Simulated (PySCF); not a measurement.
# C3HN2O2Se at 2 levels of theory: results, times and hardware

C3HN2O2Se (SMILES O=C([O-])c1cn[se]n1) has 9 atoms, and is taken here with a charge of −1 and with spin multiplicity 1. An NMR calculation at the PBE0/pcSseg-1 level (165 basis functions) took 24 s in PySCF, on 1 thread of an Arm Neoverse V2. Every run below took under a minute.

Neighbour distances include: N–Se 1.78 to 1.81 Å, C–O 1.22 to 1.23 Å, C–N 1.29 to 1.30 Å, C–C 1.43 to 1.59 Å. NMR calculations with field gradients and a triplet excitation, computed with PySCF 2.14.0 (with in-house routines). Settings: density fitting.

| Method | Basis | Mean C shielding (ppm) | Mean H shielding (ppm) | HOMO–LUMO gap (eV) | Wall time | Hardware |
| --- | --- | --- | --- | --- | --- | --- |
| PBE0 | pcSseg-1 (165 functions) | 16.2 | 22.70 | 4.14 | 24 s | 1 thread, Arm Neoverse V2 |
| X3LYP | 6-31G (92 functions) | 39.3 | 24.02 | 3.66 | 7.9 s | 1 thread, Intel Xeon 6975P-C (Granite Rapids) |

No ratio is drawn from the two times, since the runs differ in hardware and settings.

Each time is the wall time of a single run on a shared host, where other jobs can slow it. Results belong to these settings; their convergence is not shown here.
